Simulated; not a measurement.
# Timings for C6H4BrN: r²SCAN, CCSD(T) and more

C6H4BrN (SMILES N#CC1C=CC=C1Br) has 12 atoms, and is taken here as neutral and with spin multiplicity 1. A run at the CCSD(T)/def2-SVP level (150 basis functions) took 49 s, on 4 threads of an Arm Neoverse V1. Every run below took under a minute.

Neighbour distances: C–Br 1.86 Å, C–N 1.16 Å, C–C 1.35 to 1.52 Å, C–H 1.09 to 1.11 Å. Single points, computed with an electronic-structure code. Hardware for each run: 4 threads of an Arm Neoverse V1.

| Method | Basis | Energy (hartree) | Correlation energy (hartree) | Wall time | Notes |
| --- | --- | --- | --- | --- | --- |
| MP2 | def2-TZVPP (321 functions) | −2857.84740 | −1.40039 | 12 s | 16 frozen orbitals |
| CCSD(T) | def2-SVP (150 functions) | −2857.05783 | −1.24414 | 49 s | 16 frozen orbitals |

No ratio is drawn from the two times, since the runs differ in settings.

Another geometry was used too. Neighbour distances: C–Br 1.88 Å, C–N 1.14 Å, C–C 1.34 to 1.51 Å, C–H 1.07 to 1.10 Å. Single point, computed with an electronic-structure code. Settings: def2-SVP (150 functions); no search from other starts. r²SCAN-D4 took 2.3 s on 4 threads of an Arm Neoverse V1. Result: energy −2859.19085 hartree.

The CCSD(T)/def2-SVP run was launched with `dft run input.yaml --threads 4 --pin off --max-ram 7830MiB --events-out events.jsonl --progress --plain --runs-dir runs`.

Times are wall-clock times, each measured once on a host shared with other jobs, which makes it rough. The program was a development build of December 2026, and later builds may differ in speed. Unless noted, its times include a search for a lower state from other starts. Results belong to these settings; their convergence is not shown here.
